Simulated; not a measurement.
The cost of calculations on SrAl2Te4

The system is a crystal of composition SrAl2Te4. A relaxation of cell and atoms at the r²SCAN+rVV10 level (7 atoms, 6×6×6 k mesh) took 2.2 min, on 4 threads of an Arm Neoverse V1. Every run below took under five minutes.

Starting cell: 7 atoms, space group R-3m, edges of 14.908 Å, angles of 16.6°, 33.83 Å³ per atom. Relaxation of cell and atoms, run with an electronic-structure code. Further output: fields on a grid. Settings: plane waves to 500 eV with PAW; a 6×6×6 k mesh; no spin polarisation. r²SCAN+rVV10 took 2.2 min on 4 threads of an Arm Neoverse V1. Result: relaxed volume 34.26 Å³/atom, gap 0.61 eV.

Starting cell: 7 atoms, space group R-3m, edges of 14.611 Å, angles of 17.2°, 33.91 Å³ per atom. Relaxation of cell and atoms, run with an electronic-structure code. Further output: fields on a grid. Settings: plane waves to 420 eV with PAW; a 6×6×6 k mesh; no spin polarisation. PBEsol took 67 s on 4 threads of an Arm Neoverse V1. Result: relaxed volume 33.83 Å³/atom, gap 0.13 eV.

The r²SCAN+rVV10 run was launched with:
    dft run input.yaml --threads 4 --pin off --max-ram 4608MiB --backend cpu --events-out ev --progress --plain --runs-dir out

Each time is the wall time of a single run on a host shared with other jobs, which makes it rough. The times of the program are those of a development build of December 2026. Gaps are read on the k mesh, which can miss the band edges. The results hold for the settings shown, and need not be converged.
